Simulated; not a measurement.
# CoIn16O24: results and run times by method

The system is a supercell of composition CoIn16O24 with a charge of +1 per cell. A run at the r²SCANh level (41 atoms, 1×1×1 shifted k mesh) took 70 s, on 8 threads of an Intel Xeon 6975P-C (Granite Rapids).

Cell: 41 atoms, edges of 8.910 Å, angles of 109.5°, 13.28 Å³ per atom. Single points with forces, computed with an electronic-structure code. Settings: a 1×1×1 shifted k mesh; no spin polarisation. Each one ran with 8 threads of an Intel Xeon 6975P-C (Granite Rapids).
- PBE (plane waves to 420 eV with PAW (an earlier set); started from an earlier run; also populations and analysis of states): 3.3 s; no gap, largest force 3.302 eV/Å
- r²SCANh (plane waves to 500 eV with PAW (an earlier set)): 70 s; gap 1.75 eV, largest force 3.460 eV/Å

No cost ratio is given, since the runs differ in settings. The forces show that the atoms are well away from equilibrium.

The r²SCANh run was launched with `dft run input.yaml --threads 8 --pin off --max-ram 19783MiB --backend cpu --events-out ev --progress --plain --runs-dir out`.

Times are wall-clock times, each measured once on a host shared with other jobs, which makes it rough. The program was a development build of December 2026, and later builds may differ in speed. Gaps lie between the cell's highest filled and lowest empty level on the k mesh. The 1×1×1 mesh is coarse, and a denser one would cost more. Results belong to these settings; their convergence is not shown here.
